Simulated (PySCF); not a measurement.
# C5H13PSi at 2 levels of theory: results, times and hardware

C5H13PSi (SMILES P[SiH2]C1CCCC1) has 20 atoms, and is taken here as neutral and with spin multiplicity 1. An NMR calculation at the PBE0/pcSseg-1 level (198 basis functions) took 43 s in PySCF, on 1 thread of an Arm Neoverse V1. Every run below took under a minute.

Neighbour distances include: Si–P 2.24 Å, Si–C 1.90 Å, C–C 1.53 to 1.54 Å, P–H 1.38 Å. NMR calculations with field gradients, computed with PySCF 2.14.0 (with in-house routines). Settings: pcSseg-1 (198 functions); density fitting.

| Method | Mean C shielding (ppm) | Mean H shielding (ppm) | HOMO–LUMO gap (eV) | Wall time | Hardware |
| --- | --- | --- | --- | --- | --- |
| B97-D | 149.2 | 29.92 | 6.07 | 36 s | 1 thread, AMD EPYC 7R43 (Zen 3) |
| PBE0 | 156.1 | 29.84 | 7.94 | 43 s | 1 thread, Arm Neoverse V1 |

No ratio is drawn from the two times, since the runs differ in hardware and settings.

Each time is the wall time of a single run on a host shared with other jobs, which makes it rough. Results belong to these settings; their convergence is not shown here.
